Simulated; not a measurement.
# What PBE and CCSD(T) cost for C7H20InN

C7H20InN has 29 atoms, and is taken here as neutral and with spin multiplicity 1. A run at the CCSD(T)/def2-TZVP level (418 basis functions) finished in 60 s, on one NVIDIA H100 GPU and 2 threads of an AMD EPYC 7R13 (Zen 3), building on an earlier run.

Neighbour distances include: In–N 2.46 Å, In–C 2.20 to 2.21 Å, C–N 1.49 Å, C–C 1.53 to 1.54 Å. Single points, run with an electronic-structure code. Settings: no search from other starts. Hardware for each run: one NVIDIA H100 GPU and 2 threads of an AMD EPYC 7R13 (Zen 3).

| Method | Basis | Energy (hartree) | Correlation energy (hartree) | HOMO–LUMO gap (eV) | Dipole (D) | Wall time | Notes |
| --- | --- | --- | --- | --- | --- | --- | --- |
| PBE-D4 | def2-TZVP (418 functions) | −523.35001 | – | 4.54 | 4.30 | 3.7 s | density fitting; core potential; started from an earlier run; also forces |
| r²SCAN-D4 | def2-TZVP (418 functions) | −523.67031 | – | 5.28 | – | 3.7 s | density fitting; core potential; started from an earlier run |
| HF | STO-3G (87 functions) | −6010.17958 | – | 16.47 | – | 1.2 s |  |
| PBE0-D4 | def2-TZVP (418 functions) | −523.40717 | – | 6.48 | 4.34 | 4.9 s | density fitting; core potential; started from an earlier run; also forces |
| ωB97M-V | def2-SVP (238 functions) | −523.16071 | – | – | 4.43 | 6.5 s | core potential; also forces |
| RPA@PBE | def2-TZVP (418 functions) | −523.22256 | −2.83091 | – | – | 6.0 s | 12 frozen orbitals; core potential; started from an earlier run |
| CCSD(T) | def2-TZVP (418 functions) | −522.39141 | −1.90227 | – | – | 60 s | 12 frozen orbitals; core potential; started from an earlier run |

No ratio to PBE-D4/def2-TZVP is drawn for the higher levels, because of different settings or a start from an earlier run.

The CCSD(T)/def2-TZVP run was launched with `dft run in.yaml --threads 2 --pin off --events-out ev --progress --plain --max-ram 22528MiB --backend cuda --devices 0, --max-vram 18GiB`.

Times are wall-clock times, each measured once on a shared host, where other jobs can slow it. Other jobs may have used the GPU too. The times of the program are those of a development build of December 2026. Results belong to these settings; their convergence is not shown here.
